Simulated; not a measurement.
# How long does CCSD(T) take for MgSiNH4?

MgSiNH4 has 7 atoms, and is taken here with a charge of −1 and with spin multiplicity 1. A run at the CCSD(T)/def2-TZVPPD level (188 basis functions) needed 69 s, on 2 threads of an Arm Neoverse V2.

Neighbour distances: Mg–Si 2.76 Å, Si–N 1.73 Å, Mg–H 1.79 to 1.83 Å, N–H 1.01 to 1.02 Å. Single points, run with an electronic-structure code. Settings: def2-TZVPPD (188 functions). Each one ran with 2 threads of an Arm Neoverse V2.

| Method | Energy (hartree) | Correlation energy (hartree) | HOMO–LUMO gap (eV) | Wall time | Notes |
| --- | --- | --- | --- | --- | --- |
| PBE-D4 | −546.40739 | – | – | 2.2 s |  |
| r²SCAN-D4 | −546.65499 | – | – | 6.0 s |  |
| B3LYP-D4 | −546.80624 | – | – | 3.8 s |  |
| PBE0-D4 | −546.45265 | – | 2.42 | 3.8 s |  |
| ωB97M-V | −546.68355 | – | – | 13 s |  |
| CCSD(T) | −545.93164 | −0.62088 | – | 69 s | 7 frozen orbitals |

On like hardware and at like settings, r²SCAN-D4 took about 2.8 times as long as PBE-D4, ωB97M-V about 6.0 times and CCSD(T) about 32 times.

The CCSD(T) run was launched with `dft run in.yaml --threads 2 --pin off --events-out ev --progress --plain --max-ram 4352MiB`.

Each time is the wall time of a single run on a shared host, where other jobs can slow it. The program was a development build of December 2026, and later builds may differ in speed. Unless noted, its times include a search for a lower state from other starts. Results belong to these settings; their convergence is not shown here.
